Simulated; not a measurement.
# YScAs2: results and run times by method

The system is a crystal of composition YScAs2. A run at the r²SCAN level (4 atoms, 6×6×4 k mesh) needed 8.1 s, on 2 threads of an Arm Neoverse V2. Every run below took under a minute.

Cell: 4 atoms, space group P4/mmm, edges of 4.009, 4.009 and 5.662 Å, angles of 90°, 22.75 Å³ per atom. Single points with forces, stress and bands on a path, run with an electronic-structure code. Settings: a 6×6×4 k mesh; no spin polarisation. Each run used 2 threads of an Arm Neoverse V2.

| Method | Basis | Gap (eV) | Pressure (GPa) | Wall time | Notes |
| --- | --- | --- | --- | --- | --- |
| PBE | PAW, 420 eV | none | 0.1 | 4.4 s |  |
| r²SCAN | PAW, 500 eV | none | 0.0 | 8.1 s | also fields on a grid |

No ratio is drawn from the two times, since the runs differ in settings.

Starting cell: 4 atoms, space group P4/mmm, edges of 4.009, 4.009 and 5.672 Å, angles of 90°, 22.79 Å³ per atom. Relaxation of cell and atoms, computed with an electronic-structure code. Further output: fields on a grid. Settings: plane waves to 500 eV with PAW; a 6×6×4 k mesh; no spin polarisation. r²SCAN took 21 s on 2 threads of an Arm Neoverse V2. Result: relaxed volume 22.75 Å³/atom, no gap.

The r²SCAN (single point) run was launched with `dft run input.yaml --threads 2 --pin off --max-ram 2211MiB --backend cpu --events-out ev --progress --plain --runs-dir out`.

Each time is the wall time of a single run on a host shared with other jobs, which makes it rough. The program was a development build of December 2026, and later builds may differ in speed. Results belong to these settings; their convergence is not shown here.
